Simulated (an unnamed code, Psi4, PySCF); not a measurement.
# Timings for C4N2: PBE, CCSD(T) and more

C4N2 (SMILES N#CC#CC#N) has 6 atoms, and is taken here as neutral and with spin multiplicity 1. A run at the CCSD(T)/cc-pVDZ level (84 basis functions) finished in 22 s in the unnamed code, on 1 thread of an Arm Neoverse V2.

Neighbour distances: C–N 1.16 Å, C–C 1.21 to 1.36 Å. Single points, run with the unnamed code. Settings: cc-pVDZ (84 functions). Each one ran with 1 thread of an Arm Neoverse V2.

| Method | Energy (hartree) | Correlation energy (hartree) | HOMO–LUMO gap (eV) | Wall time | Notes |
| --- | --- | --- | --- | --- | --- |
| SVWN5 | −259.55624 | – | 4.25 | 2.8 s |  |
| revPBE | −261.77935 | – | 4.29 | 4.5 s |  |
| r²SCAN | −261.68545 | – | 4.60 | 9.3 s |  |
| HF | −260.28860 | – | 12.61 | 1.9 s |  |
| HSE06 | −261.50664 | – | 5.52 | 5.4 s |  |
| PBE0 | −261.51895 | – | 6.29 | 5.4 s |  |
| ωB97M-V | −261.75660 | – | 10.50 | 46 s |  |
| B2PLYP | −261.58903 | – | – | 7.8 s | 6 frozen orbitals |
| MP2 | −261.08675 | −0.79815 | – | 2.6 s | 6 frozen orbitals |
| RPA@PBE | −261.40452 | −1.16587 | – | 7.8 s | 6 frozen orbitals |
| CCSD(T) | −261.12983 | −0.84123 | – | 22 s | 6 frozen orbitals |

With matching settings and hardware, B2PLYP took about 2.8 times as long as SVWN5, MP2 about as long and RPA@PBE about 2.8 times. No ratio to SVWN5 is drawn for HSE06 or CCSD(T), because of different settings or possibly different loads on the hosts. MP2 gives 95 % of the correlation energy of CCSD(T).

The geometry is the same as above. Single points, computed with Psi4 1.11. Settings: cc-pVDZ (84 functions). Each run used 1 thread of an Intel Xeon at 2.5 GHz (Skylake/Cascade Lake).

| Method | Energy (hartree) | Correlation energy (hartree) | HOMO–LUMO gap (eV) | Notes |
| --- | --- | --- | --- | --- |
| PBE | −261.52698 | – | 4.28 |  |
| r²SCAN | −261.68545 | – | 4.60 |  |
| HF | −260.28860 | – | 12.61 | also forces |
| ωB97M-V | −261.75660 | – | 10.50 |  |
| B2PLYP | −261.58909 | – | – | 6 frozen orbitals; density fitting for correlation |
| MP2 | −261.08675 | −0.79815 | – | 6 frozen orbitals |
| MP3 | −261.07468 | −0.78608 | – | 6 frozen orbitals |
| CCSD(T) | −261.12983 | −0.84123 | – | 6 frozen orbitals |

No ratio to PBE is drawn for the higher levels, because of different settings or possibly different loads on the hosts. MP2 gives 95 % of the correlation energy of CCSD(T). A busy host probably lengthened the runs of MP2, MP3 and CCSD(T).

Neighbour distances at the start: C–N 1.18 Å, C–C 1.24 to 1.37 Å. Geometry optimisations, run with the unnamed code.

| Method | Basis | Energy (hartree) | Wall time | Hardware | Notes |
| --- | --- | --- | --- | --- | --- |
| PBE-D4 | def2-SVP (84 functions) | −261.32244 | 1.9 s | 2 threads, Intel Xeon 6975P-C (Granite Rapids) |  |
| r²SCAN-D4 | def2-TZVPP (186 functions) | −261.76607 | 17 s | 4 threads, Intel Xeon at 2.7 GHz |  |
| B3LYP-D4 | def2-TZVPP (186 functions) | −261.92327 | 23 s | 4 threads, Intel Xeon at 2.7 GHz |  |
| B2PLYP | def2-TZVPP (186 functions) | −261.71931 | 30 s | 4 threads, Intel Xeon Platinum 8488C (Sapphire Rapids) | 6 frozen orbitals |

No ratio to PBE-D4/def2-SVP is drawn for r²SCAN-D4/def2-TZVPP, B3LYP-D4/def2-TZVPP or B2PLYP/def2-TZVPP, since the runs differ in hardware and settings.

Another geometry was used too. Neighbour distances: C–N 1.15 Å, C–C 1.22 to 1.36 Å. Single points, run with PySCF 2.14.0. Settings: cc-pVDZ (84 functions). Each one ran with 1 thread of an Intel Xeon at 2.7 GHz.

| Method | Energy (hartree) | Correlation energy (hartree) | HOMO–LUMO gap (eV) | Dipole (D) | Notes |
| --- | --- | --- | --- | --- | --- |
| PBE | −261.52591 | – | 4.26 | 0.01 |  |
| r²SCAN | −261.68464 | – | 4.57 | 0.01 |  |
| PBE0 | −261.51823 | – | 6.26 | 0.01 |  |
| B2PLYP | −261.58795 | – | – | – | 6 frozen orbitals |
| CCSD(T) | −261.12833 | −0.84002 | – | – | 6 frozen orbitals |

The CCSD(T)/cc-pVDZ (unnamed code) run was launched with `dft run run.yaml --threads 1 --pin off --max-ram 3480MiB --events-out events.jsonl --progress --plain --runs-dir runs`.

Times are wall-clock times, each measured once on a host shared with other jobs, which makes it rough. The unnamed code was a development build of December 2026, and later builds may differ in speed. Unless noted, its times include a search for a lower state from other starts. The results hold for the settings shown, and need not be converged.
